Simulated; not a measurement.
What r²SCAN and CCSD(T) cost for C4H9NSe

C4H9NSe (SMILES CN=CC(C)[SeH]) has 15 atoms, and is taken here as neutral and with spin multiplicity 1. A run at the CCSD(T)/def2-SVP level (147 basis functions) needed 39 s, on 4 threads of an Arm Neoverse V1.

Neighbour distances include: C–Se 2.00 Å, C–N 1.27 to 1.44 Å, C–C 1.49 to 1.52 Å, Se–H 1.47 Å. Single points, computed with an electronic-structure code. Each run used 4 threads of an Arm Neoverse V1.

Method   Basis                       Energy (hartree)  Correlation energy (hartree)  Wall time  Notes
MP2      def2-TZVPP (329 functions)  −2612.22186       −1.16368                      9.6 s      14 frozen orbitals
CCSD(T)  def2-SVP (147 functions)    −2611.58247       −1.05728                      39 s       14 frozen orbitals

No cost ratio is given, since the runs differ in settings.

Another geometry was used too. Neighbour distances include: C–Se 2.01 Å, C–N 1.25 to 1.43 Å, C–C 1.48 to 1.52 Å, Se–H 1.45 Å. Single point, computed with an electronic-structure code. Settings: def2-SVP (147 functions); no search from other starts. r²SCAN-D4 took 2.2 s on 4 threads of an Arm Neoverse V1. Result: energy −2613.53710 hartree.

The CCSD(T)/def2-SVP run was launched with:
    dft run input.yaml --threads 4 --pin off --max-ram 7830MiB --events-out events.jsonl --progress --plain --runs-dir runs

Times are wall-clock times, each measured once on a host shared with other jobs, which makes it rough. The program was a development build of December 2026, and later builds may differ in speed. Unless noted, its times include a search for a lower state from other starts. The results hold for the settings shown, and need not be converged.
